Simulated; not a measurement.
# C2H2Al at 3 levels of theory: results, times and hardware

C2H2Al (SMILES [CH]1=[CH][Al]1) has 5 atoms, and is taken here as neutral and with spin multiplicity 2. A run at the CCSD(T)/def2-TZVP level (111 basis functions) needed 5.7 s, on 2 threads of an Intel Xeon 6975P-C (Granite Rapids).

Neighbour distances: Al–C 2.04 Å, C–C 1.32 Å, C–H 1.08 Å. Single points, computed with an electronic-structure code. Settings: unrestricted. Each one ran with 2 threads of an Intel Xeon 6975P-C (Granite Rapids).
- r²SCAN-D4 (def2-SVP, 56 functions; no search from other starts): 0.78 s; energy −319.50334 hartree
- HF (STO-3G, 21 functions): 0.14 s; energy −314.79812 hartree

No ratio is drawn from the two times, since the runs differ in settings. ⟨S²⟩ of the unrestricted determinant reaches 1.01, against 0.75 for a pure spin state.

Another geometry was used too. Neighbour distances: Al–C 2.17 Å, C–C 1.26 Å, C–H 1.08 Å. Single point, run with an electronic-structure code. Settings: def2-TZVP (111 functions); unrestricted. CCSD(T) (7 frozen orbitals) took 5.7 s on 2 threads of an Intel Xeon 6975P-C (Granite Rapids). Result: energy −319.14015 hartree, correlation energy −0.40108 hartree.

The CCSD(T)/def2-TZVP run was launched with `dft run input.yaml --threads 2 --pin off --max-ram 4350MiB --events-out events.jsonl --progress --plain --runs-dir runs`.

Times are wall-clock times, each measured once on a host shared with other jobs, which makes it rough. The program was a development build of December 2026, and later builds may differ in speed. Unless noted, its times include a search for a lower state from other starts. Results belong to these settings; their convergence is not shown here.
